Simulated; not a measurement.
# What PBE and CCSD(T) cost for CH6BS

CH6BS has 9 atoms, and is taken here with a charge of +1 and with spin multiplicity 1. A run at the CCSD(T)/def2-TZVPP level (188 basis functions) needed 28 s, on 2 threads of an Arm Neoverse V2. Every run below took under a minute.

Neighbour distances include: C–S 1.84 Å, B–S 1.93 Å, B–C 1.55 Å, S–H 1.35 Å. Single points, run with an electronic-structure code. Settings: def2-TZVPP (188 functions). Each run used 2 threads of an Arm Neoverse V2.

| Method | Energy (hartree) | Correlation energy (hartree) | HOMO–LUMO gap (eV) | Wall time | Notes |
| --- | --- | --- | --- | --- | --- |
| PBE-D4 | −464.18971 | – | – | 1.6 s |  |
| r²SCAN-D4 | −464.38882 | – | – | 3.4 s |  |
| B3LYP-D4 | −464.49072 | – | – | 2.5 s |  |
| PBE0-D4 | −464.23617 | – | 8.62 | 2.4 s |  |
| ωB97M-V | −464.38345 | – | – | 7.0 s |  |
| CCSD(T) | −463.82083 | −0.54081 | – | 28 s | 7 frozen orbitals |

With matching settings and hardware, r²SCAN-D4 took about 2.2 times as long as PBE-D4, ωB97M-V about 4.5 times and CCSD(T) about 18 times.

The CCSD(T) run was launched with `dft run in.yaml --threads 2 --pin off --events-out ev --progress --plain --max-ram 4352MiB`.

Times are wall-clock times, each measured once on a shared host, where other jobs can slow it. The program was a development build of December 2026, and later builds may differ in speed. Unless noted, its times include a search for a lower state from other starts. Results belong to these settings; their convergence is not shown here.
